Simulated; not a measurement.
# What PBE and CCSDT(Q) cost for PO2

PO2 has 3 atoms, and is taken here with a charge of +1 and with spin multiplicity 5, which need not be its ground state. A run at the CCSDT(Q)/cc-pVDZ level (46 basis functions) finished in 57 s, on 1 thread of an Arm Neoverse V1. Every run below took under a minute.

Neighbour distances: P–O 1.72 Å, O–O 1.33 Å. Single points, run with an electronic-structure code. Settings: cc-pVDZ (46 functions). Each one ran with 1 thread of an Arm Neoverse V1.

| Method | Energy (hartree) | Correlation energy (hartree) | Wall time | Notes |
| --- | --- | --- | --- | --- |
| PBE | −490.91745 | – | 1.1 s | unrestricted |
| revPBE | −491.12018 | – | 1.1 s | unrestricted |
| r²SCAN | −491.11871 | – | 2.7 s | unrestricted |
| HF | −489.94035 | – | 0.72 s | unrestricted |
| B3LYP | −491.22397 | – | 1.4 s | unrestricted |
| PBE0 | −490.92389 | – | 1.6 s | unrestricted |
| ωB97M-V | −491.14840 | – | 6.5 s | unrestricted |
| B2PLYP | −490.96453 | – | 2.1 s | 7 frozen orbitals; unrestricted |
| RPA@PBE | −490.56345 | −0.67711 | 1.5 s | 7 frozen orbitals; unrestricted |
| SC-NEVPT2(8,6) | −490.34749 | – | 2.8 s | frozen core; restricted open-shell |
| CCSD(T) | −490.38530 | −0.44495 | 4.2 s | 7 frozen orbitals; unrestricted |
| CCSDT(Q) | −490.38938 | −0.44902 | 57 s | 7 frozen orbitals; unrestricted |

No ratio to PBE is drawn for the higher levels, because of different settings or searches for a lower state. CCSDT(Q) lies 4.08 millihartree below CCSD(T). The T1 diagnostic reaches 0.055, so coupled cluster is less dependable here than usual.

The CCSDT(Q) run was launched with `dft run in.yaml --threads 1 --pin off --events-out ev --progress --plain --max-ram 2393MiB`.

Times are wall-clock times, each measured once on a host shared with other jobs, which makes it rough. The times of the program are those of a development build of December 2026. Unless noted, its times include a search for a lower state from other starts. The results hold for the settings shown, and need not be converged.
